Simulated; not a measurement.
# How long does r²SCAN take for CH4Si2?

CH4Si2 (SMILES C=[Si][SiH2-]) has 7 atoms, and is taken here with a charge of −1 and with spin multiplicity 2. A run at the r²SCAN-D4/def2-SVPD level (100 basis functions) needed 2.8 s, on 2 threads of an Arm Neoverse V2.

Neighbour distances: Si–Si 2.19 Å, Si–C 1.78 Å, Si–H 1.51 to 1.52 Å, C–H 1.09 Å. Single points, run with an electronic-structure code. Settings: unrestricted. Hardware for each run: 2 threads of an Arm Neoverse V2.

| Method | Basis | Energy (hartree) | Wall time | Notes |
| --- | --- | --- | --- | --- |
| r²SCAN-D4 | def2-SVPD (100 functions) | −619.14402 | 2.8 s | no search from other starts |
| HF | STO-3G (27 functions) | −610.62706 | 0.14 s |  |

No cost ratio is given, since the runs differ in settings. ⟨S²⟩ of the unrestricted determinant reaches 1.25, against 0.75 for a pure spin state.

The r²SCAN-D4/def2-SVPD run was launched with `dft run input.yaml --threads 2 --pin off --max-ram 4350MiB --events-out events.jsonl --progress --plain --runs-dir runs`.

Times are wall-clock times, each measured once on a shared host, where other jobs can slow it. The times of the program are those of a development build of December 2026. Unless noted, its times include a search for a lower state from other starts. The results hold for the settings shown, and need not be converged.
